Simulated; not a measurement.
# How long does r²SCAN take for C3H8GeO3?

C3H8GeO3 (SMILES COC1O[CH2][GeH2][O]1) has 15 atoms, and is taken here as neutral and with spin multiplicity 1. A run at the r²SCAN-D4/def2-SVP level (156 basis functions) needed 2.6 s, on 4 threads of an Arm Neoverse V1.

Neighbour distances include: Ge–O 1.80 Å, Ge–C 2.00 Å, C–O 1.38 to 1.42 Å, Ge–H 1.50 to 1.51 Å. Single points, run with an electronic-structure code. Each run used 4 threads of an Arm Neoverse V1.
- r²SCAN-D4 (def2-SVP, 156 functions; no search from other starts): 2.6 s; energy −2421.08840 hartree
- HF (STO-3G, 56 functions): 0.30 s; energy −2390.20570 hartree

No ratio is drawn from the two times, since the runs differ in settings.

The r²SCAN-D4/def2-SVP run was launched with `dft run input.yaml --threads 4 --pin off --max-ram 7830MiB --events-out events.jsonl --progress --plain --runs-dir runs`.

Times are wall-clock times, each measured once on a host shared with other jobs, which makes it rough. The program was a development build of December 2026, and later builds may differ in speed. Unless noted, its times include a search for a lower state from other starts. The results hold for the settings shown, and need not be converged.
